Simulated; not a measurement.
# What PBE and PBE0 cost for C8H17AsCuNO

C8H17AsCuNO has 29 atoms, and is taken here as neutral and with spin multiplicity 3, which need not be its ground state. A run at the PBE0-D4/def2-SVP level (288 basis functions) finished in 33 s, on 4 threads of an Arm Neoverse V2.

Neighbour distances include: Cu–As 2.26 Å, C–As 1.97 Å, Cu–O 2.02 Å, Cu–N 1.90 Å. Single points, computed with an electronic-structure code. Settings: def2-SVP (288 functions); unrestricted; no search from other starts. Each run used 4 threads of an Arm Neoverse V2.
- PBE-D4 (started from an earlier run): 18 s; energy −4319.46375 hartree
- r²SCAN-D4 (started from an earlier run): 85 s; energy −4320.32843 hartree
- PBE0-D4: 33 s; energy −4319.57511 hartree

No ratio to PBE-D4 is drawn for r²SCAN-D4 or PBE0-D4, because of different settings or a start from an earlier run.

The PBE0-D4 run was launched with `dft run in.yaml --threads 4 --pin off --events-out ev --progress --plain --max-ram 6963MiB`.

Times are wall-clock times, each measured once on a shared host, where other jobs can slow it. The times of the program are those of a development build of December 2026. The results hold for the settings shown, and need not be converged.
